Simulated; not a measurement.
The cost of calculations on CH3ClNPSi

CH3ClNPSi (SMILES P[Si]1(Cl)C=N1) has 8 atoms, and is taken here as neutral and with spin multiplicity 1. A geometry optimisation at the r²SCAN-D4/def2-SVP level (97 basis functions) took 1.7 min, on 1 thread of an Arm Neoverse V1. Every run below took under five minutes.

Neighbour distances at the start include: Si–Cl 2.07 Å, Si–P 2.25 Å, Si–N 1.83 Å, Si–C 1.79 Å. Geometry optimisations, computed with an electronic-structure code. Settings: def2-SVP (97 functions).

Method     Energy (hartree)  Dipole (D)  Wall time  Hardware
r²SCAN-D4  −1185.15966       1.53        1.7 min    1 thread, Arm Neoverse V1
HF         −1182.80928       1.73        70 s       1 thread, Arm Neoverse N1

No ratio is drawn from the two times, since the runs differ in hardware.

The r²SCAN-D4 run was launched with:
    dft run input.yaml --threads 1 --pin off --max-ram 2560MiB --backend cpu --events-out ev --progress --plain --runs-dir out

Times are wall-clock times, each measured once on a shared host, where other jobs can slow it. The program was a development build of December 2026, and later builds may differ in speed. Unless noted, its times include a search for a lower state from other starts. Results belong to these settings; their convergence is not shown here.
